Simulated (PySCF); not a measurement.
How long does PBE0 take for CH5FSSn?

CH5FSSn (SMILES [CH3][SnH]([F])[SH]) has 9 atoms, and is taken here as neutral and with spin multiplicity 1. A run at the PBE0/def2-SVP level (97 basis functions) needed 44 s in PySCF, on 1 thread of an Arm Neoverse V1.

Neighbour distances include: Sn–S 2.39 Å, Sn–F 1.93 Å, Sn–C 2.12 Å, Sn–H 1.70 Å. Single points with forces, computed with PySCF 2.14.0. Settings: core potential. Each run used 1 thread of an Arm Neoverse V1.

Method  Basis                      Energy (hartree)  HOMO–LUMO gap (eV)  Dipole (D)  Wall time
BLYP    def2-TZVP (179 functions)  −753.48947        4.71                3.09        2.4 min
HF      def2-TZVP (179 functions)  −751.23187        13.04               3.47        64 s
M06-2X  def2-TZVP (179 functions)  −753.44114        9.25                3.29        4.0 min
PBE0    def2-SVP (97 functions)    −752.97665        7.22                3.27        44 s
ωB97X   def2-TZVP (179 functions)  −753.59290        11.51               3.27        4.3 min

On like hardware and at like settings, ωB97X/def2-TZVP took about 1.8 times as long as BLYP/def2-TZVP. No ratio to BLYP/def2-TZVP is drawn for PBE0/def2-SVP, since the runs differ in settings.

The PBE0/def2-SVP run was launched with:
    OMP_NUM_THREADS=1 python job.py

Times are wall-clock times, each measured once on a host shared with other jobs, which makes it rough. Results belong to these settings; their convergence is not shown here.
